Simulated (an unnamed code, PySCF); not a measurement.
Timings for C3H5ClO: r²SCAN, CCSD(T) and more

C3H5ClO (SMILES C=C(Cl)CO) has 10 atoms, and is taken here as neutral and with spin multiplicity 1. A run at the CCSD(T)/def2-SVP level (99 basis functions) finished in 6.9 s in the unnamed code, on 2 threads of an Intel Xeon at 2.7 GHz.

Neighbour distances include: C–Cl 1.75 Å, C–O 1.40 Å, C–C 1.33 to 1.51 Å, O–H 0.97 Å. Single points, run with the unnamed code. Each one ran with 2 threads of an Intel Xeon at 2.7 GHz.

Method   Basis                       Energy (hartree)  Correlation energy (hartree)  Wall time  Notes
MP2      def2-TZVPP (236 functions)  −651.85815        −0.92424                      6.3 s      9 frozen orbitals
CCSD(T)  def2-SVP (99 functions)     −651.34899        −0.79734                      6.9 s      9 frozen orbitals

No ratio is drawn from the two times, since the runs differ in settings.

Another geometry was used too. Neighbour distances include: C–Cl 1.73 Å, C–O 1.41 Å, C–C 1.32 to 1.51 Å, O–H 0.96 Å. Single point, computed with PySCF 2.14.0. Settings: def2-SVPD (150 functions); G₀W₀@PBE. Result: HOMO–LUMO gap 10.61 eV.

The GW gap is that between quasiparticle levels.

Another geometry was used too. Neighbour distances include: C–Cl 1.74 Å, C–O 1.40 Å, C–C 1.32 to 1.50 Å, O–H 0.97 Å. NMR calculation with fields on a grid, run with PySCF 2.14.0 (with in-house routines). Settings: pcSseg-1 (117 functions); density fitting; PBE0. Result: mean C shielding 71.1 ppm, mean H shielding 27.48 ppm, HOMO–LUMO gap 7.41 eV.

Neighbour distances include: C–Cl 1.74 Å, C–O 1.40 Å, C–C 1.32 to 1.50 Å, O–H 0.97 Å. Single point, computed with the unnamed code. Settings: def2-SVP (99 functions); no search from other starts. r²SCAN-D4 took 1.6 s on 2 threads of an Intel Xeon at 2.7 GHz. Result: energy −652.28937 hartree.

The CCSD(T)/def2-SVP run was launched with:
    dft run input.yaml --threads 2 --pin off --max-ram 4350MiB --events-out events.jsonl --progress --plain --runs-dir runs

Each time is the wall time of a single run on a shared host, where other jobs can slow it. The unnamed code was a development build of December 2026, and later builds may differ in speed. Unless noted, its times include a search for a lower state from other starts. The results hold for the settings shown, and need not be converged.
